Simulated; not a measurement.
# Zr2Cl8: results and run times by method

Zr2Cl8 has 10 atoms, and is taken here with a charge of +1 and with spin multiplicity 2. A run at the PBE0-D4/def2-TZVP level (376 basis functions) finished in 13 s, on one NVIDIA H100 GPU and 2 threads of an AMD EPYC 7R13 (Zen 3), building on an earlier run. Every run below took under a minute.

Neighbour distances: Zr–Zr 4.02 Å, Zr–Cl 2.28 to 2.91 Å. Single points, computed with an electronic-structure code. Settings: def2-TZVP (376 functions); unrestricted; no search from other starts; core potential; started from an earlier run. Each run used one NVIDIA H100 GPU and 2 threads of an AMD EPYC 7R13 (Zen 3).
- PBE-D4: 13 s; energy −3774.67259 hartree
- PBE0-D4: 13 s; energy −3774.89474 hartree

No cost ratio is given, because of a start from an earlier run. A busy host probably lengthened the runs of PBE-D4 and PBE0-D4.

The PBE0-D4 run was launched with `dft run in.yaml --threads 2 --pin off --events-out ev --progress --plain --max-ram 32768MiB --backend cuda --devices 0, --max-vram 18GiB`.

Each time is the wall time of a single run on a host shared with other jobs, which makes it rough. Other jobs may have used the GPU too. The times of the program are those of a development build of December 2026. The results hold for the settings shown, and need not be converged.
